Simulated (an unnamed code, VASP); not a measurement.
# RhPd at 2 levels of theory: results, times and hardware

The system is a crystal of composition RhPd. A run at the r²SCAN level (2 atoms, 8×8×8 k mesh) needed 61 s in VASP, with 1 MPI rank on an AMD EPYC 7R13 (Zen 3).

Starting cell: 2 atoms, space group Pm-3m, edges of 3.109 Å, angles of 90°, 15.02 Å³ per atom. Relaxation of cell and atoms, run with the unnamed code. Settings: plane waves to 420 eV with PAW; an 18×18×18 k mesh; no spin polarisation; PBE. Result: relaxed volume 14.91 Å³/atom, no gap.

Another cell: 2 atoms, space group Pm-3m, edges of 3.143 Å, angles of 90°, 15.52 Å³ per atom. Single point, computed with VASP 6.6.1. Settings: plane waves to 520 eV with PAW (Pd, Rh_pv); an 8×8×8 k mesh; no spin polarisation. r²SCAN took 61 s with 1 MPI rank on an AMD EPYC 7R13 (Zen 3). Result: no gap, pressure −11.9 GPa.

The time of r²SCAN includes a first step with PBE, which took 10 s.

Each step of the r²SCAN run was launched with `mpirun -np 1 vasp_std > vasp.out`.

Times are wall-clock times, each measured once on a host shared with other jobs, which makes it rough. The unnamed code was a development build of December 2026. The results hold for the settings shown, and need not be converged.
